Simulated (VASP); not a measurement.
# The cost of calculations on Cs2UCl6

The system is a periodic cell of composition Cs2UCl6. A run at the r²SCAN level (9 atoms, 4×4×4 k mesh) finished in 26 min in VASP, with 4 MPI ranks on an Intel Xeon Platinum 8375C (Ice Lake).

Cell: 9 atoms, edges of 7.797, 7.797 and 7.832 Å, angles of 60.1°, 60.1° and 60°, 37.49 Å³ per atom. Single points with forces, stress, populations and fields on a grid, run with VASP 6.6.1. Settings: a 4×4×4 k mesh; spin-polarised.

| Method | Basis | Gap (eV) | Pressure (GPa) | Largest force (eV/Å) | Net moment (μB) | Wall time | Hardware |
| --- | --- | --- | --- | --- | --- | --- | --- |
| PBE | PAW (Cl, Cs_sv, U), 500 eV | none | −0.3 | 0.061 | 2.00 | 7.0 min | 1 MPI rank, Intel Xeon Platinum 8559C (Emerald Rapids) |
| PBEsol | PAW (Cl, Cs_sv, U), 500 eV | none | −1.6 | 0.307 | 2.00 | 15 min | 1 MPI rank, Intel Xeon Platinum 8375C (Ice Lake) |
| r²SCAN | PAW (Cl, Cs_sv, U), 800 eV | none | −0.8 | 0.023 | 2.00 | 26 min | 4 MPI ranks, Intel Xeon Platinum 8375C (Ice Lake) |

No ratio to PBE is drawn for r²SCAN, since the runs differ in hardware and settings. The time of r²SCAN includes a first step with PBE, which took 8.6 min.

Each step of the r²SCAN run was launched with `mpirun -np 4 vasp_std > vasp.out`.

Times are wall-clock times, each measured once on a host shared with other jobs, which makes it rough. Some runs may not have reached the lowest state. The results hold for the settings shown, and need not be converged.
